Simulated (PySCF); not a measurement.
# How long does CAM-B3LYP take for TmPH3?

TmPH3 has 5 atoms, and is taken here with a charge of +2 and with spin multiplicity 1. A run at the CAM-B3LYP level (64 basis functions) finished in 1.9 s in PySCF, on 2 threads of an Arm Neoverse V2, building on an earlier run. Every run below took under ten seconds.

Neighbour distances: Tm–P 3.06 Å, P–H 1.42 Å. Single points with forces, computed with PySCF 2.14.0. Settings: Tm lcecp-0-SVP with ECP59, P def2-SVP, H def2-SVP (64 functions); density fitting; 13 f electrons in the core, outside the multiplicity; started from an earlier run. Hardware for each run: 2 threads of an Arm Neoverse V2.
- BP86: 1.7 s; energy −374.99738 hartree, HOMO–LUMO gap 4.48 eV
- CAM-B3LYP: 1.9 s; energy −374.87662 hartree, HOMO–LUMO gap 7.78 eV

No cost ratio is given, because of a start from an earlier run.

The CAM-B3LYP run was launched with `OMP_NUM_THREADS=2 python run.py`.

Times are wall-clock times, each measured once on a shared host, where other jobs can slow it. The results hold for the settings shown, and need not be converged.
